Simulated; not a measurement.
# How long does r²SCAN take for InH3O2Br?

InH3O2Br has 7 atoms, and is taken here with a charge of +1 and with spin multiplicity 1. A run at the r²SCAN-D4/def2-SVP level (101 basis functions) needed 2.9 s, on 2 threads of an Intel Xeon at 2.5 GHz (Skylake/Cascade Lake). Every run below took under ten seconds.

Neighbour distances: In–Br 3.25 Å, In–O 2.53 Å, O–Br 1.82 Å, O–H 0.97 Å. Single points, computed with an electronic-structure code. Each one ran with 2 threads of an Intel Xeon at 2.5 GHz (Skylake/Cascade Lake).

| Method | Basis | Energy (hartree) | Wall time | Notes |
| --- | --- | --- | --- | --- |
| r²SCAN-D4 | def2-SVP (101 functions) | −2915.85390 | 2.9 s | no search from other starts; core potential |
| HF | STO-3G (58 functions) | −8376.78100 | 1.9 s |  |

No cost ratio is given, since the runs differ in settings.

The r²SCAN-D4/def2-SVP run was launched with `dft run input.yaml --threads 2 --pin off --max-ram 4350MiB --events-out events.jsonl --progress --plain --runs-dir runs`.

Each time is the wall time of a single run on a shared host, where other jobs can slow it. The program was a development build of December 2026, and later builds may differ in speed. Unless noted, its times include a search for a lower state from other starts. Results belong to these settings; their convergence is not shown here.
